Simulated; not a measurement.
CH6ClGeN at 6 levels of theory: results, times and hardware

CH6ClGeN (SMILES C[NH][GeH2][Cl]) has 10 atoms, and is taken here as neutral and with spin multiplicity 3, which need not be its ground state. A run at the CCSD(T)/def2-SVP level (108 basis functions) took 5.6 min, on 1 thread of an Arm Neoverse V1. Every run below took under ten minutes.

Neighbour distances include: Ge–Cl 2.18 Å, Ge–N 1.81 Å, C–N 1.45 Å, Ge–H 1.53 Å. Single points, run with an electronic-structure code. Settings: unrestricted. Hardware for each run: 1 thread of an Arm Neoverse V1.

Method   Basis                     Energy (hartree)  Correlation energy (hartree)  Wall time  Notes
BLYP     def2-SVP (108 functions)  −2633.01639       –                             31 s
SVWN5    def2-SVP (108 functions)  −2627.54375       –                             17 s
HF       def2-SVP (108 functions)  −2630.02252       –                             35 s
B3LYP    6-31G* (96 functions)     −2633.26179       –                             47 s
MP2      def2-SVP (108 functions)  −2630.68051       −0.65799                      39 s       16 frozen orbitals
CCSD(T)  def2-SVP (108 functions)  −2630.74773       −0.72521                      5.6 min    16 frozen orbitals

No ratio to BLYP/def2-SVP is drawn for B3LYP/6-31G*, MP2/def2-SVP or CCSD(T)/def2-SVP, because of different settings or searches for a lower state. MP2/def2-SVP gives 91 % of the correlation energy of CCSD(T)/def2-SVP.

The CCSD(T)/def2-SVP run was launched with:
    dft run job.yaml --threads 1 --pin off --max-ram 2610MiB --events-out events.jsonl --progress --plain --runs-dir runs

Times are wall-clock times, each measured once on a shared host, where other jobs can slow it. The program was a development build of December 2026, and later builds may differ in speed. Unless noted, its times include a search for a lower state from other starts. Results belong to these settings; their convergence is not shown here.
